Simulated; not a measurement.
# Timings for B6: PBE, RPA@PBE and more

B6 has 6 atoms, and is taken here with a charge of +1 and with spin multiplicity 2. A run at the RPA@PBE/def2-TZVP level (186 basis functions) needed 3.6 s, on 4 threads of an Arm Neoverse V2, building on an earlier run.

Neighbour distances: B–B 1.58 to 1.95 Å. Single points, run with an electronic-structure code. Settings: unrestricted; no search from other starts. Each one ran with 4 threads of an Arm Neoverse V2.

| Method | Basis | Energy (hartree) | Correlation energy (hartree) | Wall time | Notes |
| --- | --- | --- | --- | --- | --- |
| PBE-D4 | def2-TZVP (186 functions) | −148.29833 | – | 2.2 s | started from an earlier run |
| r²SCAN-D4 | def2-TZVP (186 functions) | −148.43184 | – | 5.5 s | started from an earlier run; also forces |
| HF | 6-31G (54 functions) | −147.44439 | – | 0.30 s |  |
| CAM-B3LYP-D4 | def2-TZVP (186 functions) | −148.38738 | – | 4.5 s | started from an earlier run |
| PBE0-D4 | def2-TZVP (186 functions) | −148.31148 | – | 3.0 s | started from an earlier run |
| ωB97X-V | def2-TZVP (186 functions) | −148.46078 | – | 18 s | started from an earlier run |
| MP2 | def2-TZVP (186 functions) | −148.00020 | −0.45396 | 2.5 s | 6 frozen orbitals; started from an earlier run |
| RPA@PBE | def2-TZVP (186 functions) | −148.35682 | −0.88027 | 3.6 s | 6 frozen orbitals; started from an earlier run |

No ratio to PBE-D4/def2-TZVP is drawn for the higher levels, because of different settings or a start from an earlier run. ⟨S²⟩ of the unrestricted determinant reaches 1.59, against 0.75 for a pure spin state.

The RPA@PBE/def2-TZVP run was launched with `dft run in.yaml --threads 4 --pin off --events-out ev --progress --plain --max-ram 4787MiB`.

Times are wall-clock times, each measured once on a shared host, where other jobs can slow it. The times of the program are those of a development build of December 2026. Results belong to these settings; their convergence is not shown here.
